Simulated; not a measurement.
GeO at 12 levels of theory: results, times and hardware

GeO has 2 atoms, and is taken here as neutral and with spin multiplicity 5, which need not be its ground state. A run at the CCSDTQ/cc-pVDZ level (41 basis functions) needed 25 s, on one NVIDIA H100 GPU and 2 threads of an AMD EPYC 7R13 (Zen 3). Every run below took under five minutes.

Neighbour distances: Ge–O 1.85 Å. Single points, computed with an electronic-structure code.

Method    Basis                   Energy (hartree)  Correlation energy (hartree)  Wall time  Hardware                                            Notes
PBE       cc-pVTZ (73 functions)  −2151.65508       –                             4.2 s      1 thread, Arm Neoverse V1                           unrestricted
r²SCAN    cc-pVTZ (73 functions)  −2152.00899       –                             6.5 s      1 thread, AMD EPYC 7R13 (Zen 3)                     unrestricted
HF        cc-pVTZ (73 functions)  −2150.14079       –                             2.6 s      1 thread, Arm Neoverse V1                           unrestricted
B3LYP     cc-pVTZ (73 functions)  −2152.09090       –                             2.5 s      1 thread, Arm Neoverse V1                           unrestricted
BHLYP     cc-pVTZ (73 functions)  −2152.00200       –                             2.8 s      1 thread, Arm Neoverse V1                           unrestricted
ωB97X-V   cc-pVTZ (73 functions)  −2151.81711       –                             8.0 s      1 thread, Arm Neoverse V1                           unrestricted
B2PLYP    cc-pVTZ (73 functions)  −2151.59002       –                             3.3 s      1 thread, Arm Neoverse V1                           15 frozen orbitals; unrestricted
MP2       6-31G (38 functions)    −2149.82031       −0.10895                      0.66 s     1 thread, Arm Neoverse V1                           15 frozen orbitals; restricted open-shell; no search from other starts; also forces
RPA@PBE   cc-pVTZ (73 functions)  −2150.53076       −0.42669                      6.0 s      1 thread, Arm Neoverse V1                           15 frozen orbitals; unrestricted
CCSD(T)   cc-pVTZ (73 functions)  −2150.39781       −0.25703                      22 s       1 thread, Arm Neoverse V1                           15 frozen orbitals; unrestricted; also forces
CCSDT(Q)  cc-pVTZ (73 functions)  −2150.39934       −0.25855                      99 s       1 thread, Arm Neoverse V1                           15 frozen orbitals; unrestricted
CCSDTQ    cc-pVDZ (41 functions)  −2150.24320       −0.19983                      25 s       1 × NVIDIA H100 + 2 threads, AMD EPYC 7R13 (Zen 3)  15 frozen orbitals; unrestricted

No ratio to PBE/cc-pVTZ is drawn for the higher levels, because of different hardware or settings or searches for a lower state. CCSDT(Q)/cc-pVTZ lies 1.53 millihartree below CCSD(T)/cc-pVTZ. A busy host probably lengthened the run of CCSDTQ/cc-pVDZ.

The CCSDTQ/cc-pVDZ run was launched with:
    dft run in.yaml --threads 2 --pin off --events-out ev --progress --plain --max-ram 16896MiB --backend cuda --devices 0, --max-vram 18GiB

Times are wall-clock times, each measured once on a host shared with other jobs, which makes it rough. Other jobs may have used the GPU too. The times of the program are those of a development build of December 2026. Unless noted, its times include a search for a lower state from other starts. Results belong to these settings; their convergence is not shown here.
